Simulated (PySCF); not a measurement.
# How long does HSE06 take for CH5B2BrCl?

CH5B2BrCl has 10 atoms, and is taken here with a charge of −1 and with spin multiplicity 1. A run at the HSE06/def2-SV(P) level (102 basis functions) needed 6.3 s in PySCF, on 1 thread of an Arm Neoverse V2.

Neighbour distances include: B–Br 2.05 Å, B–Cl 1.88 Å, B–C 1.58 Å, B–B 1.88 Å. Single points, run with PySCF 2.14.0 (with in-house routines). Settings: density fitting. Each run used 1 thread of an Arm Neoverse V2.
- HSE06 (def2-SV(P), 102 functions): 6.3 s; energy −3124.22652 hartree, HOMO–LUMO gap 7.43 eV
- ωB97X-D3(BJ) (ma-def2-TZVP, 228 functions; continuum solvent, methanol): 8.0 s; energy −3125.44049 hartree, HOMO–LUMO gap 10.03 eV

No cost ratio is given, since the runs differ in settings.

Each time is the wall time of a single run on a host shared with other jobs, which makes it rough. The results hold for the settings shown, and need not be converged.
